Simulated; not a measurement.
# C2H8FNSi2 at 2 levels of theory: results, times and hardware

C2H8FNSi2 (SMILES C=C[SiH2]N[SiH2]F) has 14 atoms, and is taken here as neutral and with spin multiplicity 3, which need not be its ground state. A run at the CCSD(T)/def2-SVP level (132 basis functions) needed 59 s, on 4 threads of an Arm Neoverse V1. Every run below took under five minutes.

Neighbour distances include: Si–F 1.65 Å, Si–N 1.73 to 1.77 Å, Si–C 1.87 Å, C–C 1.44 Å. Single points, run with an electronic-structure code. Settings: unrestricted. Hardware for each run: 4 threads of an Arm Neoverse V1.

| Method | Basis | Energy (hartree) | Correlation energy (hartree) | Wall time | Notes |
| --- | --- | --- | --- | --- | --- |
| MP2 | def2-TZVPP (320 functions) | −813.29987 | −0.98881 | 11 s | 14 frozen orbitals |
| CCSD(T) | def2-SVP (132 functions) | −812.68344 | −0.86717 | 59 s | 14 frozen orbitals |

No ratio is drawn from the two times, since the runs differ in settings.

The CCSD(T)/def2-SVP run was launched with `dft run input.yaml --threads 4 --pin off --max-ram 7830MiB --events-out events.jsonl --progress --plain --runs-dir runs`.

Each time is the wall time of a single run on a host shared with other jobs, which makes it rough. The program was a development build of December 2026, and later builds may differ in speed. Unless noted, its times include a search for a lower state from other starts. Results belong to these settings; their convergence is not shown here.
